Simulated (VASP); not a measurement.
Li27H26: results and run times by method

The system is a supercell of composition Li27H26. A run at the r²SCAN level (53 atoms, 3×3×3 k mesh) finished in 41 min in VASP, with 1 MPI rank on an Intel Xeon.

Cell: 53 atoms, edges of 8.522 Å, angles of 60°, 8.26 Å³ per atom. Single points with forces, stress and populations, computed with VASP 6.6.1. Settings: plane waves to 520 eV with PAW (H, Li_sv); a 3×3×3 k mesh; spin-polarised. Each run used 1 MPI rank on an Intel Xeon.

Method  Gap (eV)  Largest force (eV/Å)  Net moment (μB)  Wall time  Notes
PBE     1.03      0.013                 1.00             13 min
r²SCAN  1.34      0.022                 1.00             41 min     also field gradients

No cost ratio is given, since the runs differ in settings. The gap is 0.31 eV wider with r²SCAN than with PBE. The time of r²SCAN includes a first step with PBE, which took 15 min.

Each step of the r²SCAN run was launched with:
    mpirun -np 1 vasp_std > vasp.out

Each time is the wall time of a single run on a host shared with other jobs, which makes it rough. Gaps lie between the cell's highest filled and lowest empty level on the k mesh. The results hold for the settings shown, and need not be converged.
